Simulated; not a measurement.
# How long does r²SCAN take for Si22BiO48?

The system is a supercell of composition Si22BiO48 with a charge of −1 per cell. A run at the r²SCAN level (71 atoms, 1×1×1 shifted k mesh) finished in 5.9 s, on one NVIDIA GB200 GPU and 8 threads of an Arm Neoverse V2.

Cell: 71 atoms, edges of 9.902, 9.902 and 10.886 Å, angles of 90°, 90° and 120°, 13.02 Å³ per atom. Single point with forces, populations and analysis of states, run with an electronic-structure code. Settings: plane waves to 500 eV with PAW; a 1×1×1 shifted k mesh; spin-polarised; symmetry off. r²SCAN took 5.9 s on one NVIDIA GB200 GPU and 8 threads of an Arm Neoverse V2. Result: gap 3.46 eV, largest force 0.409 eV/Å.

Starting cell: 71 atoms, edges of 9.902, 9.902 and 10.886 Å, angles of 90°, 90° and 120°, 13.02 Å³ per atom. Its atoms' positions may differ from those above. Relaxation of the atoms, run with an electronic-structure code. Further output: populations. Settings: plane waves to 420 eV with PAW; a 1×1×1 shifted k mesh; spin-polarised; symmetry off. PBEsol took 27 s on one NVIDIA GB200 GPU and 8 threads of an Arm Neoverse V2. Result: gap 2.92 eV.

The r²SCAN run was launched with `dft run in.yaml --threads 8 --pin off --max-ram 118750MiB --runs-dir r --events-out ev --progress --plain --backend cuda --devices 0, --max-vram 170GiB`.

Each time is the wall time of a single run on a shared host, where other jobs can slow it. Other jobs may have used the GPU too. The program was a development build of December 2026, and later builds may differ in speed. With spin, its times can include a search for a lower state. Gaps lie between the cell's highest filled and lowest empty level on the k mesh. The 1×1×1 mesh is coarse, and a denser one would cost more. Some runs may not have reached the lowest state. Results belong to these settings; their convergence is not shown here.
